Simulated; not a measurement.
# Timings for AlSiNH3: PBE, CCSD(T) and more

AlSiNH3 has 6 atoms, and is taken here with a charge of +1 and with spin multiplicity 1. A run at the CCSD(T)/def2-TZVPP level (157 basis functions) needed 11 s, on 2 threads of an Arm Neoverse V2.

Neighbour distances include: Al–Si 2.60 Å, Si–N 1.71 Å, Al–N 1.78 Å, Al–H 1.55 to 1.70 Å. Single points, computed with an electronic-structure code. Settings: def2-TZVPP (157 functions). Hardware for each run: 2 threads of an Arm Neoverse V2.
- PBE-D4: 1.4 s; energy −587.91685 hartree
- r²SCAN-D4: 3.2 s; energy −588.17823 hartree
- B3LYP-D4: 2.3 s; energy −588.31845 hartree
- PBE0-D4: 2.0 s; energy −587.96578 hartree, HOMO–LUMO gap 5.79 eV
- ωB97M-V: 7.0 s; energy −588.21516 hartree
- CCSD(T) (11 frozen orbitals): 11 s; energy −587.27708 hartree, correlation energy −0.41472 hartree

With matching settings and hardware, r²SCAN-D4 took about 2.4 times as long as PBE-D4, ωB97M-V about 5.2 times and CCSD(T) about 8.2 times.

The CCSD(T) run was launched with `dft run in.yaml --threads 2 --pin off --events-out ev --progress --plain --max-ram 4352MiB`.

Each time is the wall time of a single run on a shared host, where other jobs can slow it. The times of the program are those of a development build of December 2026. Unless noted, its times include a search for a lower state from other starts. Results belong to these settings; their convergence is not shown here.
